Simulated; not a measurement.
The cost of calculations on MnBr

The system is a crystal of composition MnBr. A relaxation of cell and atoms at the r²SCAN level (2 atoms, 14×14×14 k mesh) finished in 1.7 min, on 1 thread of an Arm Neoverse V1. Every run below took under five minutes.

Starting cell: 2 atoms, space group Fm-3m, edges of 3.868 Å, angles of 60°, 20.45 Å³ per atom. Relaxation of cell and atoms, computed with an electronic-structure code. Further output: populations. Settings: plane waves to 500 eV with PAW; a 14×14×14 k mesh; spin-polarised. r²SCAN took 1.7 min on 1 thread of an Arm Neoverse V1. Result: relaxed volume 21.45 Å³/atom, no gap, net moment 4.45 μB.

Starting cell: 2 atoms, space group Fm-3m, edges of 3.710 Å, angles of 60°, 18.05 Å³ per atom. Relaxation of cell and atoms, computed with an electronic-structure code. Further output: populations. Settings: plane waves to 420 eV with PAW; a 14×14×14 k mesh; spin-polarised. PBEsol took 18 s on 1 thread of an Intel Xeon 6975P-C (Granite Rapids). Result: relaxed volume 19.52 Å³/atom, no gap, net moment 4.18 μB.

The r²SCAN run was launched with:
    dft run input.yaml --threads 1 --pin off --max-ram 2560MiB --backend cpu --events-out ev --progress --plain --runs-dir out

Times are wall-clock times, each measured once on a shared host, where other jobs can slow it. The times of the program are those of a development build of December 2026. With spin, its times can include a search for a lower state. Some runs may not have reached the lowest state. The results hold for the settings shown, and need not be converged.
